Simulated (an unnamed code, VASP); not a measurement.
# What r²SCAN cost for WCu19

The system is a slab of composition WCu19. A relaxation of the atoms at the r²SCAN+rVV10 level (20 atoms, 6×6×1 k mesh) finished in 1.7 min in the unnamed code, on 4 threads of an AMD EPYC 9R45 (Zen 5).

Starting cell: 20 atoms, edges of 5.040, 5.040 and 20.230 Å, angles of 90°, 90° and 120°. Relaxation of the atoms, computed with the unnamed code. Settings: plane waves to 500 eV with PAW (an earlier set); a 6×6×1 k mesh; no spin polarisation. r²SCAN+rVV10 took 1.7 min on 4 threads of an AMD EPYC 9R45 (Zen 5). Result: no gap.

Another structure of this composition, at the start: 20 atoms, edges of 4.975, 4.975 and 20.124 Å, angles of 90°, 90° and 120°. Relaxation of the atoms, run with VASP 6.6.1. Settings: plane waves to 520 eV with PAW (Cu, W_sv); a 6×6×1 k mesh; no spin polarisation; LDA. Result: no gap.

The r²SCAN+rVV10 run was launched with `dft run input.yaml --threads 4 --pin off --max-ram 10240MiB --backend cpu --events-out ev --progress --plain --runs-dir out`.

Each time is the wall time of a single run on a host shared with other jobs, which makes it rough. The unnamed code was a development build of December 2026, and later builds may differ in speed. The results hold for the settings shown, and need not be converged.
